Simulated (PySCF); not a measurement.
# C2O4Ra: results and run times by method

C2O4Ra has 7 atoms, and is taken here as neutral and with spin multiplicity 1. A run at the ωB97X level (124 basis functions) took 8.3 s in PySCF, on 2 threads of an Arm Neoverse V1, building on an earlier run. Every run below took under ten seconds.

Neighbour distances: Ra–O 2.39 Å, Ra–C 3.29 Å, C–O 1.20 to 1.31 Å, C–C 1.59 Å. Single points with forces, run with PySCF 2.14.0. Settings: Ra CRENBL with ECP78, O def2-SVP, C def2-SVP (124 functions); density fitting; started from an earlier run. Hardware for each run: 2 threads of an Arm Neoverse V1.

| Method | Energy (hartree) | HOMO–LUMO gap (eV) | Dipole (D) | Wall time |
| --- | --- | --- | --- | --- |
| BLYP | −400.92829 | 1.28 | 14.74 | 6.7 s |
| ωB97X | −400.91940 | 7.10 | 17.15 | 8.3 s |

No cost ratio is given, because of a start from an earlier run.

The ωB97X run was launched with `OMP_NUM_THREADS=2 python run.py`.

Each time is the wall time of a single run on a host shared with other jobs, which makes it rough. Results belong to these settings; their convergence is not shown here.
